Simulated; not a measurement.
# C3H4F at 2 levels of theory: results, times and hardware

C3H4F (SMILES F[C+]1CC1) has 8 atoms, and is taken here with a charge of +1 and with spin multiplicity 1. A run at the r²SCAN-D4/def2-SVP level (76 basis functions) took 3.0 s, on 2 threads of an AMD EPYC (Zen 3).

Neighbour distances: C–F 1.25 Å, C–C 1.41 to 1.55 Å, C–H 1.09 Å. Single points, computed with an electronic-structure code. Each run used 2 threads of an AMD EPYC (Zen 3).
- r²SCAN-D4 (def2-SVP, 76 functions; no search from other starts): 3.0 s; energy −215.87850 hartree
- HF (STO-3G, 24 functions): 0.73 s; energy −212.23895 hartree

No cost ratio is given, since the runs differ in settings.

The r²SCAN-D4/def2-SVP run was launched with `dft run input.yaml --threads 2 --pin off --max-ram 4350MiB --events-out events.jsonl --progress --plain --runs-dir runs`.

Each time is the wall time of a single run on a host shared with other jobs, which makes it rough. The times of the program are those of a development build of December 2026. Unless noted, its times include a search for a lower state from other starts. The results hold for the settings shown, and need not be converged.
